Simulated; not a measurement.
# Timings for HfTi3O8: PBEsol, HSE06 and more

The system is a periodic cell of composition HfTi3O8. A run at the HSE06 level (12 atoms, 4×4×4 k mesh) took 2.3 min, on 4 threads of an AMD EPYC 9R45 (Zen 5). Every run below took under five minutes.

Starting cell: 12 atoms, space group P1, edges of 4.765, 4.818 and 4.935 Å, angles of 90°, 99.6° and 90°, 9.31 Å³ per atom. Relaxations of cell and atoms, run with an electronic-structure code. Settings: a 4×4×4 k mesh; no spin polarisation. Each run used 4 threads of an Intel Xeon Platinum 8259CL (Cascade Lake).

| Method | Basis | Relaxed volume (Å³/atom) | Gap (eV) | Wall time |
| --- | --- | --- | --- | --- |
| PBEsol | PAW, 420 eV | 10.07 | 2.51 | 88 s |
| r²SCAN | PAW, 500 eV | 10.31 | 3.00 | 3.4 min |

No cost ratio is given, since the runs differ in settings.

Another cell: 12 atoms, space group P1, edges of 4.867, 4.938 and 5.108 Å, angles of 90.3°, 99.6° and 90.6°, 10.09 Å³ per atom. Single points with forces, stress and bands on a path, run with an electronic-structure code. Settings: plane waves to 420 eV with PAW; no spin polarisation.

| Method | k mesh | Gap (eV) | Pressure (GPa) | Largest force (eV/Å) | Wall time | Hardware | Notes |
| --- | --- | --- | --- | --- | --- | --- | --- |
| PBEsol | 6×6×6 | 2.53 | 0.0 | 0.001 | 43 s | 4 threads, Intel Xeon Platinum 8259CL (Cascade Lake) | also fields on a grid |
| HSE06 | 4×4×4 | 4.11 | −0.1 | 0.300 | 2.3 min | 4 threads, AMD EPYC 9R45 (Zen 5) |  |

No cost ratio is given, since the runs differ in hardware and settings.

The HSE06 run was launched with `dft run input.yaml --threads 4 --pin off --max-ram 10240MiB --backend cpu --events-out ev --progress --plain --runs-dir out`.

Times are wall-clock times, each measured once on a host shared with other jobs, which makes it rough. The program was a development build of December 2026, and later builds may differ in speed. Gaps are read on the k mesh, which can miss the band edges. Results belong to these settings; their convergence is not shown here.
